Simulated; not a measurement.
# Au13P2H6 at 3 levels of theory: results, times and hardware

Au13P2H6 has 21 atoms, and is taken here as neutral and with spin multiplicity 2. A run at the PBE0-D4/def2-TZVP level (630 basis functions) needed 23 s, on one NVIDIA H100 GPU and 2 threads of an AMD EPYC 7R13 (Zen 3). Every run below took under a minute.

Neighbour distances: Au–Au 2.66 to 3.20 Å, Au–P 2.31 Å, P–H 1.42 Å. Single points, computed with an electronic-structure code. Settings: def2-TZVP (630 functions); unrestricted; no search from other starts; density fitting; core potential. Each one ran with one NVIDIA H100 GPU and 2 threads of an AMD EPYC 7R13 (Zen 3).

| Method | Energy (hartree) | Wall time | Notes |
| --- | --- | --- | --- |
| PBE-D4 | −2451.77338 | 16 s | started from an earlier run |
| PBE0-D4 | −2451.17736 | 23 s |  |
| r²SCANh-D4 | −2451.89057 | 21 s | started from an earlier run |

No ratio to PBE-D4 is drawn for PBE0-D4 or r²SCANh-D4, because of different settings or a start from an earlier run.

The PBE0-D4 run was launched with `dft run in.yaml --threads 2 --pin off --events-out ev --progress --plain --max-ram 32768MiB --backend cuda --devices 0, --max-vram 18GiB`.

Times are wall-clock times, each measured once on a host shared with other jobs, which makes it rough. Other jobs may have used the GPU too. The program was a development build of December 2026, and later builds may differ in speed. Results belong to these settings; their convergence is not shown here.
